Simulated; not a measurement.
# The cost of calculations on Sn2Bi3O3

The system is a periodic cell of composition Sn2Bi3O3. A run at the r²SCAN level (8 atoms, 10×8×2 k mesh) took 6.0 min, on 1 thread of an AMD EPYC 9R45 (Zen 5). Every run below took under ten minutes.

Cell: 8 atoms, edges of 3.568, 3.804 and 14.834 Å, angles of 90°, 83° and 90°, 24.98 Å³ per atom. Single points with forces, stress, bands on a path, DOS, Bader charges and populations, run with an electronic-structure code. Settings: a 10×8×2 k mesh; no spin polarisation. Hardware for each run: 1 thread of an AMD EPYC 9R45 (Zen 5).
- PBE (plane waves to 420 eV with PAW; also fields on a grid): 3.8 min; no gap, pressure 0.0 GPa, largest force 0.007 eV/Å
- r²SCAN (plane waves to 500 eV with PAW): 6.0 min; no gap, pressure −2.3 GPa, largest force 0.630 eV/Å

No cost ratio is given, since the runs differ in settings.

The r²SCAN run was launched with `dft run input.yaml --threads 1 --pin off --max-ram 2560MiB --backend cpu --events-out ev --progress --plain --runs-dir out`.

Each time is the wall time of a single run on a host shared with other jobs, which makes it rough. The program was a development build of December 2026, and later builds may differ in speed. The results hold for the settings shown, and need not be converged.
